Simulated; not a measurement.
How long does r²SCAN take for GaAlSi2H3?

GaAlSi2H3 has 7 atoms, and is taken here with a charge of +1 and with spin multiplicity 1. A run at the r²SCAN-D4/def2-SVP level (101 basis functions) finished in 1.7 s, on 1 thread of an AMD EPYC 9R45 (Zen 5). Every run below took under ten seconds.

Neighbour distances: Si–Si 2.35 Å, Al–Si 2.40 Å, Si–H 1.48 to 1.49 Å, Al–H 1.63 Å. No bond of normal length joins AlSi2H3 and Ga, which come within 2.92 Å. Single points, run with an electronic-structure code. Hardware for each run: 1 thread of an AMD EPYC 9R45 (Zen 5).

Method     Basis                     Energy (hartree)  HOMO–LUMO gap (eV)  Wall time  Notes
r²SCAN-D4  def2-SVP (101 functions)  −2747.16629       2.26                1.7 s      no search from other starts
HF         STO-3G (48 functions)     −2712.52134       –                   1.9 s

No ratio is drawn from the two times, since the runs differ in settings.

The r²SCAN-D4/def2-SVP run was launched with:
    dft run input.yaml --threads 1 --pin off --max-ram 2610MiB --events-out events.jsonl --progress --plain --runs-dir runs

Each time is the wall time of a single run on a shared host, where other jobs can slow it. The times of the program are those of a development build of December 2026. Unless noted, its times include a search for a lower state from other starts. Results belong to these settings; their convergence is not shown here.
